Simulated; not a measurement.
# The cost of calculations on CH2GeSi

CH2GeSi (SMILES C=[Si]=[Ge]) has 5 atoms, and is taken here as neutral and with spin multiplicity 3, which need not be its ground state. A run at the r²SCAN-D4/def2-SVP level (74 basis functions) needed 3.6 s, on 1 thread of an Arm Neoverse V2. Every run below took under ten seconds.

Neighbour distances: Ge–Si 2.24 Å, Si–C 1.77 Å, C–H 1.08 Å. Single points, run with an electronic-structure code. Settings: unrestricted. Each run used 1 thread of an Arm Neoverse V2.

| Method | Basis | Energy (hartree) | Wall time | Notes |
| --- | --- | --- | --- | --- |
| r²SCAN-D4 | def2-SVP (74 functions) | −2405.25457 | 3.6 s | no search from other starts |
| HF | STO-3G (34 functions) | −2375.73509 | 1.0 s |  |

No ratio is drawn from the two times, since the runs differ in settings. ⟨S²⟩ of the unrestricted determinant reaches 2.48, against 2.00 for a pure spin state.

The r²SCAN-D4/def2-SVP run was launched with `dft run input.yaml --threads 1 --pin off --max-ram 2610MiB --events-out events.jsonl --progress --plain --runs-dir runs`.

Times are wall-clock times, each measured once on a shared host, where other jobs can slow it. The program was a development build of December 2026, and later builds may differ in speed. Unless noted, its times include a search for a lower state from other starts. Results belong to these settings; their convergence is not shown here.
